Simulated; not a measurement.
Timings for WGe2: PBE and r²SCAN

The system is a crystal of composition WGe2. A run at the r²SCAN level (6 atoms, 8×8×8 k mesh) took 44 s, on 1 thread of an Arm Neoverse V1. Every run below took under a minute.

Starting cell: 6 atoms, space group I4/mcm, edges of 5.754 Å, angles of 102.5°, 102.5° and 124.5°, 23.16 Å³ per atom. Relaxation of cell and atoms, run with an electronic-structure code. Settings: plane waves to 420 eV with PAW; a 4×4×4 k mesh; no spin polarisation. PBE took 45 s on 1 thread of an Arm Neoverse V1. Result: relaxed volume 16.97 Å³/atom, no gap.

Another cell: 6 atoms, space group I4/mcm, edges of 5.123 Å, angles of 105.4°, 105.4° and 118°, 16.96 Å³ per atom. Single point with forces and stress, computed with an electronic-structure code. Settings: plane waves to 500 eV with PAW; an 8×8×8 k mesh; no spin polarisation. r²SCAN took 44 s on 1 thread of an Arm Neoverse V1. Result: no gap, pressure −3.2 GPa, largest force 0.070 eV/Å.

The r²SCAN run was launched with:
    dft run input.yaml --threads 1 --pin off --max-ram 2560MiB --backend cpu --events-out ev --progress --plain --runs-dir out

Times are wall-clock times, each measured once on a shared host, where other jobs can slow it. The program was a development build of December 2026, and later builds may differ in speed. Results belong to these settings; their convergence is not shown here.
